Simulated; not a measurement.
# Li63InS32: results and run times by method

The system is a supercell of composition Li63InS32 with a charge of +2 per cell. A run at the HSE06 level (96 atoms, 1×1×1 shifted k mesh) needed 20 s, on one NVIDIA GB200 GPU and 8 threads of an Arm Neoverse V2. Every run below took under a minute.

Cell: 96 atoms, edges of 11.314 Å, angles of 90°, 15.09 Å³ per atom. Single point with forces, populations and analysis of states, run with an electronic-structure code. Settings: plane waves to 420 eV with PAW; a 1×1×1 shifted k mesh; no spin polarisation; symmetry off. HSE06 took 20 s on one NVIDIA GB200 GPU and 8 threads of an Arm Neoverse V2. Result: gap 3.98 eV, largest force 0.105 eV/Å.

Starting cell: 96 atoms, edges of 11.314 Å, angles of 90°, 15.09 Å³ per atom. Its atoms' positions may differ from those above. Relaxation of the atoms, computed with an electronic-structure code. Further output: populations. Settings: plane waves to 420 eV with PAW; a 1×1×1 shifted k mesh; no spin polarisation; symmetry off. PBEsol took 3.3 s on one NVIDIA GB200 GPU and 8 threads of an Arm Neoverse V2. Result: gap 2.79 eV.

The HSE06 run was launched with `dft run in.yaml --threads 8 --pin off --max-ram 118750MiB --runs-dir r --events-out ev --progress --plain --backend cuda --devices 0, --max-vram 170GiB`.

Each time is the wall time of a single run on a shared host, where other jobs can slow it. Other jobs may have used the GPU too. The times of the program are those of a development build of December 2026. Gaps lie between the cell's highest filled and lowest empty level on the k mesh. The results hold for the settings shown, and need not be converged.
